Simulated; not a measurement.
Timings for CH5BCl2FN: r²SCAN and PBE0

CH5BCl2FN has 11 atoms, and is taken here as neutral and with spin multiplicity 1. A geometry optimisation at the PBE0-D4/6-31G* level (108 basis functions) needed 47 s, on 2 threads of an AMD EPYC 7R43 (Zen 3). Every run below took under a minute.

Neighbour distances at the start include: B–Cl 1.75 to 1.82 Å, B–F 1.31 Å, C–N 1.45 Å, N–H 1.01 to 1.03 Å. No bond of normal length joins BCl2F and CH5N, which come within 2.58 Å. Geometry optimisation, run with an electronic-structure code. Settings: 6-31G* (108 functions). PBE0-D4 took 47 s on 2 threads of an AMD EPYC 7R43 (Zen 3). Result: energy −1140.56311 hartree, dipole 6.83 D.

Neighbour distances at the start include: B–Cl 1.75 Å, B–F 1.33 Å, C–N 1.45 Å, N–H 1.02 to 1.04 Å. No bond of normal length joins BCl2F and CH5N, which come within 2.13 Å. Geometry optimisation, run with an electronic-structure code. Settings: def2-SVP (117 functions). r²SCAN-D4 took 54 s on 4 threads of an Arm Neoverse V1. Result: energy −1140.51845 hartree, dipole 6.61 D.

The PBE0-D4/6-31G* run was launched with:
    dft run input.yaml --threads 2 --pin off --max-ram 3072MiB --backend cpu --events-out ev --progress --plain --runs-dir out

Times are wall-clock times, each measured once on a host shared with other jobs, which makes it rough. The program was a development build of December 2026, and later builds may differ in speed. Unless noted, its times include a search for a lower state from other starts. Results belong to these settings; their convergence is not shown here.
